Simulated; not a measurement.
# How long does CCSD(T) take for SiH3SeO?

SiH3SeO has 6 atoms, and is taken here with a charge of +1 and with spin multiplicity 1. A run at the CCSD(T)/def2-TZVPP level (163 basis functions) finished in 42 s, on 2 threads of an Arm Neoverse V2. Every run below took under a minute.

Neighbour distances: Si–Se 2.17 Å, Se–O 1.77 Å, Si–H 1.47 Å, O–H 0.97 Å. Single points, computed with an electronic-structure code. Settings: def2-TZVPP (163 functions). Each one ran with 2 threads of an Arm Neoverse V2.

| Method | Energy (hartree) | Correlation energy (hartree) | HOMO–LUMO gap (eV) | Wall time | Notes |
| --- | --- | --- | --- | --- | --- |
| PBE-D4 | −2767.22176 | – | – | 1.6 s |  |
| r²SCAN-D4 | −2767.72634 | – | – | 3.7 s |  |
| B3LYP-D4 | −2767.86599 | – | – | 2.6 s |  |
| PBE0-D4 | −2767.31659 | – | 4.74 | 2.3 s |  |
| ωB97M-V | −2767.61747 | – | – | 8.5 s |  |
| CCSD(T) | −2765.79057 | −0.65928 | – | 42 s | 15 frozen orbitals |

With matching settings and hardware, r²SCAN-D4 took about 2.3 times as long as PBE-D4, ωB97M-V about 5.3 times and CCSD(T) about 26 times.

The CCSD(T) run was launched with `dft run in.yaml --threads 2 --pin off --events-out ev --progress --plain --max-ram 4352MiB`.

Each time is the wall time of a single run on a shared host, where other jobs can slow it. The program was a development build of December 2026, and later builds may differ in speed. Unless noted, its times include a search for a lower state from other starts. Results belong to these settings; their convergence is not shown here.
